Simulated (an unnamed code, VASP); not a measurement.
# The cost of calculations on Na2PtH6

The system is a crystal of composition Na2PtH6. A relaxation of cell and atoms at the r²SCAN+rVV10 level (9 atoms, 6×6×6 k mesh) needed 2.4 h in VASP, with 1 MPI rank on an AMD EPYC (Zen 5).

Starting cell: 9 atoms, space group C222, edges of 5.075, 5.075 and 4.447 Å, angles of 90°, 90° and 96.7°, 12.64 Å³ per atom. Relaxation of cell and atoms, computed with VASP 6.6.1. Settings: plane waves to 550 eV with PAW (H, Na_pv, Pt); a 6×6×6 k mesh; no spin polarisation. r²SCAN+rVV10 took 2.4 h with 1 MPI rank on an AMD EPYC (Zen 5). Result: relaxed volume 12.11 Å³/atom, gap 2.56 eV.

The time of r²SCAN+rVV10 includes a first relaxation with PBE, which took 30 min.

Starting cell: 9 atoms, space group C222, edges of 4.306, 4.306 and 5.956 Å, angles of 90°, 90° and 120°, 10.62 Å³ per atom. Relaxation of cell and atoms, run with the unnamed code. Further output: fields on a grid. Settings: plane waves to 420 eV with PAW; a 6×6×4 k mesh; no spin polarisation; PBEsol. Result: relaxed volume 12.64 Å³/atom, gap 2.23 eV.

Each step of the r²SCAN+rVV10 run was launched with `mpirun -np 1 vasp_std > vasp.out`.

Each time is the wall time of a single run on a host shared with other jobs, which makes it rough. The unnamed code was a development build of December 2026. Gaps are read on the k mesh, which can miss the band edges. Results belong to these settings; their convergence is not shown here.
